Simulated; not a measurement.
# Timings for InHSeOCl: HF and r²SCAN

InHSeOCl has 5 atoms, and is taken here as neutral and with spin multiplicity 2. A run at the r²SCAN-D4/def2-SVP level (95 basis functions) needed 5.4 s, on 2 threads of an Intel Xeon Platinum 8375C (Ice Lake).

Neighbour distances: In–Cl 2.89 Å, In–O 1.96 Å, Se–Cl 2.13 Å, O–H 0.95 Å. Single points, run with an electronic-structure code. Settings: unrestricted. Each run used 2 threads of an Intel Xeon Platinum 8375C (Ice Lake).
- r²SCAN-D4 (def2-SVP, 95 functions; no search from other starts; core potential): 5.4 s; energy −3127.20811 hartree
- HF (STO-3G, 60 functions): 6.6 s; energy −8585.37321 hartree

No cost ratio is given, since the runs differ in settings.

The r²SCAN-D4/def2-SVP run was launched with `dft run input.yaml --threads 2 --pin off --max-ram 4350MiB --events-out events.jsonl --progress --plain --runs-dir runs`.

Times are wall-clock times, each measured once on a host shared with other jobs, which makes it rough. The times of the program are those of a development build of December 2026. Unless noted, its times include a search for a lower state from other starts. The results hold for the settings shown, and need not be converged.
